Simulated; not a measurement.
# How long does r²SCAN take for ScSi2?

The system is a periodic cell of composition ScSi2. A run at the r²SCAN level (3 atoms, 12×12×12 k mesh) took 42 s, on 1 thread of an Arm Neoverse N1. Every run below took under five minutes.

Starting cell: 3 atoms, edges of 5.455 Å, angles of 39.7°, 19.90 Å³ per atom. Relaxation of cell and atoms, run with an electronic-structure code. Settings: plane waves to 420 eV with PAW; a 6×6×6 k mesh; no spin polarisation. PBE took 93 s on 1 thread of an Arm Neoverse N1. Result: relaxed volume 18.53 Å³/atom, no gap.

Another cell: 3 atoms, space group R-3m, edges of 5.183 Å, angles of 41.6°, 18.53 Å³ per atom. Single point with forces and stress, run with an electronic-structure code. Settings: plane waves to 500 eV with PAW; a 12×12×12 k mesh; no spin polarisation. r²SCAN took 42 s on 1 thread of an Arm Neoverse N1. Result: no gap, pressure −0.6 GPa, largest force 0.168 eV/Å.

The r²SCAN run was launched with `dft run input.yaml --threads 1 --pin off --max-ram 2560MiB --backend cpu --events-out ev --progress --plain --runs-dir out`.

Each time is the wall time of a single run on a shared host, where other jobs can slow it. The program was a development build of December 2026, and later builds may differ in speed. Results belong to these settings; their convergence is not shown here.
